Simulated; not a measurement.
# TiHOI3: results and run times by method

TiHOI3 has 6 atoms, and is taken here as neutral and with spin multiplicity 1. A run at the r²SCAN-D4/def2-SVP level (128 basis functions) finished in 7.5 s, on 2 threads of an Arm Neoverse V2. Every run below took under ten seconds.

Neighbour distances: I–I 3.14 Å, Ti–I 2.62 Å, Ti–O 1.67 Å, O–H 0.96 Å. Single points, run with an electronic-structure code. Each run used 2 threads of an Arm Neoverse V2.

| Method | Basis | Energy (hartree) | HOMO–LUMO gap (eV) | Wall time | Notes |
| --- | --- | --- | --- | --- | --- |
| r²SCAN-D4 | def2-SVP (128 functions) | −1818.63261 | 0.22 | 7.5 s | no search from other starts; core potential |
| HF | STO-3G (105 functions) | −21466.39841 | – | 9.0 s |  |

No cost ratio is given, since the runs differ in settings.

The r²SCAN-D4/def2-SVP run was launched with `dft run input.yaml --threads 2 --pin off --max-ram 6090MiB --events-out events.jsonl --progress --plain --runs-dir runs`.

Times are wall-clock times, each measured once on a host shared with other jobs, which makes it rough. The program was a development build of December 2026, and later builds may differ in speed. Unless noted, its times include a search for a lower state from other starts. The results hold for the settings shown, and need not be converged.
